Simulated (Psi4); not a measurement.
# How long does MP2 take for CH3O2?

CH3O2 has 6 atoms, and is taken here with a charge of +1 and with spin multiplicity 1. A run at the MP2/def2-TZVP level (111 basis functions) needed 9.3 s in Psi4, on 1 thread of an Intel Xeon Platinum 8375C (Ice Lake). Every run below took under five minutes.

Neighbour distances: C–O 1.27 to 1.40 Å, O–H 0.96 Å, C–H 1.14 Å. Single points, run with Psi4 1.11.

| Method | Basis | Energy (hartree) | Correlation energy (hartree) | HOMO–LUMO gap (eV) | Wall time | Hardware | Notes |
| --- | --- | --- | --- | --- | --- | --- | --- |
| FT97 | 6-311+G** (84 functions) | −189.84985 | – | – | 15 s | 1 thread, AMD EPYC 7B13 (Zen 3) | unrestricted; also forces |
| HF | def2-TZVP (111 functions) | −188.90380 | – | 10.29 | 5.7 s | 1 thread, Intel Xeon Platinum 8375C (Ice Lake) |  |
| ωB97M-V | def2-TZVP (111 functions) | −189.87543 | – | 8.04 | 82 s | 1 thread, Intel Xeon 6975P-C (Granite Rapids) |  |
| ωB97X-V | def2-TZVP (111 functions) | −189.87177 | – | 8.07 | 83 s | 1 thread, Intel Xeon Platinum 8488C (Sapphire Rapids) |  |
| B2PLYP | def2-TZVP (111 functions) | −189.81339 | – | – | 15 s | 1 thread, Intel Xeon 6975P-C (Granite Rapids) | 3 frozen orbitals; density fitting for correlation |
| MP2 | def2-TZVP (111 functions) | −189.53288 | −0.62908 | – | 9.3 s | 1 thread, Intel Xeon Platinum 8375C (Ice Lake) | 3 frozen orbitals |

No ratio to FT97/6-311+G** is drawn for the higher levels, since the runs differ in hardware and settings.

The MP2/def2-TZVP run was launched with `psi4 --qcschema job.json -n 1 --memory 1600MB`.

Each time is the wall time of a single run on a host shared with other jobs, which makes it rough. Results belong to these settings; their convergence is not shown here.
